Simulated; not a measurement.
# Timings for W17Se35Cl: PBE, HSE06 and more

The system is a supercell of composition W17Se35Cl with a charge of −3 per cell. A run at the HSE06 level (53 atoms, 1×1×1 shifted k mesh) finished in 50 s, on one NVIDIA H100 GPU and 2 threads of an AMD EPYC 7R13 (Zen 3), building on an earlier run. Every run below took under a minute.

Cell: 53 atoms, edges of 9.750, 9.750 and 12.826 Å, angles of 90°, 90° and 120°, 19.92 Å³ per atom. Single points with forces, run with an electronic-structure code. Settings: a 1×1×1 shifted k mesh; no spin polarisation. Hardware for each run: one NVIDIA H100 GPU and 2 threads of an AMD EPYC 7R13 (Zen 3).
- PBE (plane waves to 550 eV with PAW (an earlier set)): 7.1 s; gap 0.22 eV, largest force 0.034 eV/Å
- r²SCAN (plane waves to 500 eV with PAW (an earlier set)): 8.5 s; gap 0.27 eV, largest force 0.437 eV/Å
- HSE06 (plane waves to 420 eV with PAW (an earlier set); started from an earlier run; also populations and analysis of states): 50 s; largest force 0.624 eV/Å

No ratio to PBE is drawn for r²SCAN or HSE06, since the runs differ in settings. At one k point in this cell, the results of HSE06 may be off.

Each time is the wall time of a single run on a shared host, where other jobs can slow it. Other jobs may have used the GPU too. The program was a development build of December 2026, and later builds may differ in speed. Gaps lie between the cell's highest filled and lowest empty level on the k mesh. The 1×1×1 mesh is coarse, and a denser one would cost more. Results belong to these settings; their convergence is not shown here.
